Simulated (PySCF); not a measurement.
# CKNO at 2 levels of theory: results, times and hardware

CKNO has 4 atoms, and is taken here as neutral and with spin multiplicity 1. An NMR calculation at the PBE0/aug-pcSseg-2 level (215 basis functions) finished in 36 s in PySCF, on 1 thread of an Intel Xeon Platinum 8175M (Skylake). Every run below took under a minute.

Neighbour distances: K–N 2.41 Å, C–O 1.20 Å, C–N 1.20 Å. TDDFT calculation with polarisability, run with PySCF 2.14.0 (with in-house routines). Settings: def2-SVPD (90 functions); density fitting. CAM-B3LYP (6 singlets and 2 triplets) took 8.1 s on 1 thread of an Intel Xeon Platinum 8175M (Skylake). Result: lowest singlet excitation 3.89 eV, HOMO–LUMO gap 5.91 eV.

The geometry is the same as above. NMR calculation with field gradients and a triplet excitation, run with PySCF 2.14.0 (with in-house routines). Settings: aug-pcSseg-2 (215 functions); density fitting. PBE0 took 36 s on 1 thread of an Intel Xeon Platinum 8175M (Skylake). Result: mean C shielding 51.1 ppm, HOMO–LUMO gap 4.33 eV.

Times are wall-clock times, each measured once on a host shared with other jobs, which makes it rough. The results hold for the settings shown, and need not be converged.
